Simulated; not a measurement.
# The cost of calculations on C3H6N2O

C3H6N2O (SMILES N=C1COCN1) has 12 atoms, and is taken here as neutral and with spin multiplicity 1. A run at the CCSD(T)/def2-TZVPP level (270 basis functions) took 2.7 min, on 4 threads of an Intel Xeon Platinum 8259CL (Cascade Lake). Every run below took under five minutes.

Neighbour distances include: C–O 1.40 to 1.41 Å, C–N 1.27 to 1.44 Å, C–C 1.51 Å, N–H 1.01 to 1.02 Å. Single points, run with an electronic-structure code. Each one ran with 4 threads of an Intel Xeon Platinum 8259CL (Cascade Lake).

| Method | Basis | Energy (hartree) | Correlation energy (hartree) | HOMO–LUMO gap (eV) | Dipole (D) | Wall time | Notes |
| --- | --- | --- | --- | --- | --- | --- | --- |
| BLYP-D4 | def2-TZVPP (270 functions) | −302.67644 | – | 5.28 | – | 2.4 s |  |
| revPBE-D4 | def2-TZVPP (270 functions) | −302.69679 | – | 5.32 | – | 2.3 s |  |
| B97M-V | def2-TZVPP (270 functions) | −302.71530 | – | 5.92 | – | 8.0 s |  |
| r²SCAN-D4 | def2-TZVPP (270 functions) | −302.59074 | – | 5.79 | 1.79 | 4.4 s | also forces |
| HSE06-D4 | def2-TZVPP (270 functions) | −302.40326 | – | 6.82 | – | 3.5 s |  |
| PBE0-D4 | def2-TZVPP (270 functions) | −302.41923 | – | 7.61 | – | 2.9 s |  |
| ωB97X-V | def2-TZVPP (270 functions) | −302.66361 | – | 12.15 | – | 7.5 s |  |
| B2PLYP | def2-TZVPP (270 functions) | −302.51498 | – | – | – | 6.5 s | 6 frozen orbitals |
| MP2 | def2-QZVPP (522 functions) | −302.17205 | −1.20234 | – | – | 28 s | 6 frozen orbitals |
| RPA@PBE | def2-TZVPP (270 functions) | −302.66160 | −1.77127 | – | – | 6.0 s | 6 frozen orbitals |
| CCSD(T) | def2-TZVPP (270 functions) | −302.15739 | −1.20150 | – | – | 2.7 min | 6 frozen orbitals |

With matching settings and hardware, B2PLYP/def2-TZVPP took about 2.8 times as long as BLYP-D4/def2-TZVPP, RPA@PBE/def2-TZVPP about 2.6 times and CCSD(T)/def2-TZVPP about 68 times. No ratio to BLYP-D4/def2-TZVPP is drawn for r²SCAN-D4/def2-TZVPP or MP2/def2-QZVPP, since the runs differ in settings.

The CCSD(T)/def2-TZVPP run was launched with `dft run in.yaml --threads 4 --pin off --events-out ev --progress --plain --max-ram 10444MiB`.

Each time is the wall time of a single run on a shared host, where other jobs can slow it. The program was a development build of December 2026, and later builds may differ in speed. Unless noted, its times include a search for a lower state from other starts. Results belong to these settings; their convergence is not shown here.
